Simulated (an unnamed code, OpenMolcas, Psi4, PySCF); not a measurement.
# CH3Al at 16 levels of theory: results, times and hardware

CH3Al has 5 atoms, and is taken here with a charge of +1 and with spin multiplicity 2. A run at the CCSDT(Q)/cc-pVTZ level (106 basis functions) needed 14 s in the unnamed code, on one NVIDIA H100 GPU and 2 threads of an AMD EPYC 7R13 (Zen 3).

Neighbour distances: Al–C 1.99 Å, C–H 1.10 Å. Single points, computed with the unnamed code. Settings: cc-pVTZ (106 functions); unrestricted.

| Method | Energy (hartree) | Correlation energy (hartree) | Wall time | Hardware | Notes |
| --- | --- | --- | --- | --- | --- |
| PBE | −281.84905 | – | 2.0 s | 1 × NVIDIA H100 + 2 threads, AMD EPYC 7R13 (Zen 3) |  |
| r²SCAN | −281.99014 | – | 6.0 s | 1 × NVIDIA H100 + 2 threads, AMD EPYC 7R13 (Zen 3) |  |
| HF | −281.27597 | – | 0.73 s | 1 thread, AMD EPYC 7R13 (Zen 3) |  |
| B3LYP | −282.07079 | – | 5.5 s | 1 × NVIDIA H100 + 2 threads, AMD EPYC 7R13 (Zen 3) |  |
| PBE0 | −281.87902 | – | 6.5 s | 1 × NVIDIA H100 + 2 threads, AMD EPYC 7R13 (Zen 3) |  |
| ωB97M-V | −282.00268 | – | 8.0 s | 1 × NVIDIA H100 + 2 threads, AMD EPYC 7R13 (Zen 3) |  |
| B2PLYP | −281.89009 | – | 5.5 s | 1 × NVIDIA H100 + 2 threads, AMD EPYC 7R13 (Zen 3) | 6 frozen orbitals |
| RPA@PBE | −281.65445 | −0.39662 | 4.2 s | 1 × NVIDIA H100 + 2 threads, AMD EPYC 7R13 (Zen 3) | 6 frozen orbitals |
| CCSD(T) | −281.51564 | −0.23966 | 8.5 s | 1 × NVIDIA H100 + 2 threads, AMD EPYC 7R13 (Zen 3) | 6 frozen orbitals |
| CCSDT(Q) | −281.51666 | −0.24068 | 14 s | 1 × NVIDIA H100 + 2 threads, AMD EPYC 7R13 (Zen 3) | 6 frozen orbitals |

No ratio to PBE is drawn for the higher levels, because of searches for a lower state. CCSDT(Q) lies 1.02 millihartree below CCSD(T).

Neighbour distances: Al–C 1.99 Å, C–H 1.10 Å. Single points, computed with Psi4 1.11. Settings: cc-pVTZ (106 functions); unrestricted.

| Method | Energy (hartree) | Correlation energy (hartree) | Hardware | Notes |
| --- | --- | --- | --- | --- |
| SVWN5 | −280.60234 | – | 1 thread, Intel Xeon Platinum 8259CL (Cascade Lake) | also forces |
| r²SCAN | −281.99013 | – | 1 thread, Intel Xeon Platinum 8259CL (Cascade Lake) | also forces |
| HF | −281.27599 | – | 1 thread, Intel Xeon Platinum 8259CL (Cascade Lake) |  |
| M06-2X | −282.00580 | – | 1 thread, Intel Xeon Platinum 8259CL (Cascade Lake) | also forces |
| DSD-PBEP86 | −281.69294 | – | 1 thread, AMD EPYC 7R43 (Zen 3) | 6 frozen orbitals; density fitting for correlation |
| MP2 | −281.48391 | −0.20792 | 1 thread, Intel Xeon Platinum 8259CL (Cascade Lake) | 6 frozen orbitals |
| MP3 | −281.50340 | −0.22741 | 1 thread, AMD EPYC 7R43 (Zen 3) | 6 frozen orbitals |
| CCSD(T) | −281.51565 | −0.23966 | 1 thread, Intel Xeon Platinum 8259CL (Cascade Lake) | 6 frozen orbitals |

MP2 gives 87 % of the correlation energy of CCSD(T).

The geometry is the same as just above. Single points, run with OpenMolcas 26.06. Settings: cc-pVTZ (106 functions); unrestricted. Hardware for each run: 1 thread of an AMD EPYC (Zen 3).

| Method | Energy (hartree) |
| --- | --- |
| PBE | −281.84906 |
| r²SCAN | −281.99015 |
| HF | −281.27599 |
| B3LYP | −282.07080 |

Another geometry was used too. Neighbour distances: Al–C 1.97 Å, C–H 1.10 Å. Single points, computed with PySCF 2.14.0 (with in-house routines). Settings: unrestricted. Each run used 1 thread of an Arm Neoverse V1.

| Method | Basis | Energy (hartree) | Correlation energy (hartree) | Notes |
| --- | --- | --- | --- | --- |
| HF | ma-def2-TZVP (94 functions) | −281.27346 | – | density fitting |
| PBE0-D3(BJ) | def2-TZVP (86 functions) | −281.88081 | – | density fitting |
| MP2 | ma-def2-TZVP (94 functions) | −281.47283 | −0.19936 | 6 frozen orbitals |
| CCSD(T) | ma-def2-TZVP (94 functions) | −281.50587 | −0.23240 | 6 frozen orbitals |

No ratio to HF/ma-def2-TZVP is drawn for PBE0-D3(BJ)/def2-TZVP, MP2/ma-def2-TZVP or CCSD(T)/ma-def2-TZVP, since the runs differ in settings. MP2/ma-def2-TZVP gives 86 % of the correlation energy of CCSD(T)/ma-def2-TZVP.

The CCSDT(Q)/cc-pVTZ run was launched with `dft run in.yaml --threads 2 --pin off --events-out ev --progress --plain --max-ram 24576MiB --backend cuda --devices 0, --max-vram 18GiB`.

Each time is the wall time of a single run on a shared host, where other jobs can slow it. Other jobs may have used the GPU too. The times of the unnamed code are those of a development build of December 2026. Unless noted, its times include a search for a lower state from other starts. The results hold for the settings shown, and need not be converged.
